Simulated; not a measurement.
# How long does HSE06 take for In10P10?

In10P10 has 20 atoms, and is taken here with a charge of +1 and with spin multiplicity 2. A run at the HSE06-D4/def2-SVP level (440 basis functions) took 14 s, on one NVIDIA H100 GPU and 2 threads of an AMD EPYC 7R13 (Zen 3), building on an earlier run.

Neighbour distances: In–In 3.07 to 3.47 Å, In–P 2.43 to 3.09 Å, P–P 2.18 to 2.24 Å. Single points, run with an electronic-structure code. Settings: def2-SVP (440 functions); unrestricted; no search from other starts; density fitting; core potential. Hardware for each run: one NVIDIA H100 GPU and 2 threads of an AMD EPYC 7R13 (Zen 3).

| Method | Energy (hartree) | Wall time | Notes |
| --- | --- | --- | --- |
| PBE-D4 | −5312.74712 | 12 s | started from an earlier run |
| HSE06-D4 | −5312.88896 | 14 s | started from an earlier run |
| PBE0-D4 | −5312.96032 | 18 s |  |

No ratio to PBE-D4 is drawn for HSE06-D4 or PBE0-D4, because of different settings or a start from an earlier run.

The HSE06-D4 run was launched with `dft run in.yaml --threads 2 --pin off --events-out ev --progress --plain --max-ram 31744MiB --backend cuda --devices 0, --max-vram 18GiB`.

Times are wall-clock times, each measured once on a host shared with other jobs, which makes it rough. Other jobs may have used the GPU too. The program was a development build of December 2026, and later builds may differ in speed. Results belong to these settings; their convergence is not shown here.
